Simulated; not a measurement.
The cost of calculations on YTlSe2

The system is a crystal of composition YTlSe2. A run at the HSE06 level (4 atoms, 4×4×4 k mesh) needed 1.7 min, on 2 threads of an Arm Neoverse N1.

Cell: 4 atoms, space group P4/mmm, edges of 4.277, 4.277 and 5.977 Å, angles of 90°, 27.33 Å³ per atom. Single points with forces and stress, run with an electronic-structure code. Settings: no spin polarisation. Each one ran with 2 threads of an Arm Neoverse N1.

Method  Basis        k mesh  Gap (eV)  Pressure (GPa)  Wall time  Notes
PBE     PAW, 420 eV  6×6×4   none      0.5             11 s       also bands on a path
r²SCAN  PAW, 500 eV  6×6×4   none      0.0             17 s       also bands on a path
HSE06   PAW, 420 eV  4×4×4   none      −0.6            1.7 min    also fields on a grid

No ratio to PBE is drawn for r²SCAN or HSE06, since the runs differ in settings.

Starting cell: 4 atoms, space group P4/mmm, edges of 4.286, 4.286 and 6.008 Å, angles of 90°, 27.59 Å³ per atom. Relaxation of cell and atoms, run with an electronic-structure code. Settings: plane waves to 500 eV with PAW; a 6×6×4 k mesh; no spin polarisation. r²SCAN took 49 s on 2 threads of an Arm Neoverse N1. Result: relaxed volume 27.33 Å³/atom, no gap.

The HSE06 run was launched with:
    dft run input.yaml --threads 2 --pin off --max-ram 2211MiB --backend cpu --events-out ev --progress --plain --runs-dir out

Each time is the wall time of a single run on a shared host, where other jobs can slow it. The program was a development build of December 2026, and later builds may differ in speed. The results hold for the settings shown, and need not be converged.
